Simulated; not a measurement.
# CH2CuFO at 2 levels of theory: results, times and hardware

CH2CuFO (SMILES O[CH](F)[Cu]) has 6 atoms, and is taken here as neutral and with spin multiplicity 1. A run at the r²SCAN-D4/def2-SVP level (83 basis functions) took 4.8 s, on 1 thread of an AMD EPYC (Zen 3).

Neighbour distances include: Cu–C 1.98 Å, C–F 1.44 Å, C–O 1.40 Å, O–H 0.97 Å. Single points, computed with an electronic-structure code. Each run used 1 thread of an AMD EPYC (Zen 3).

| Method | Basis | Energy (hartree) | Wall time | Notes |
| --- | --- | --- | --- | --- |
| r²SCAN-D4 | def2-SVP (83 functions) | −1854.32438 | 4.8 s | no search from other starts |
| HF | STO-3G (35 functions) | −1830.70403 | 7.8 s |  |

No ratio is drawn from the two times, since the runs differ in settings.

The r²SCAN-D4/def2-SVP run was launched with `dft run input.yaml --threads 1 --pin off --max-ram 2610MiB --events-out events.jsonl --progress --plain --runs-dir runs`.

Each time is the wall time of a single run on a host shared with other jobs, which makes it rough. The times of the program are those of a development build of December 2026. Unless noted, its times include a search for a lower state from other starts. Results belong to these settings; their convergence is not shown here.
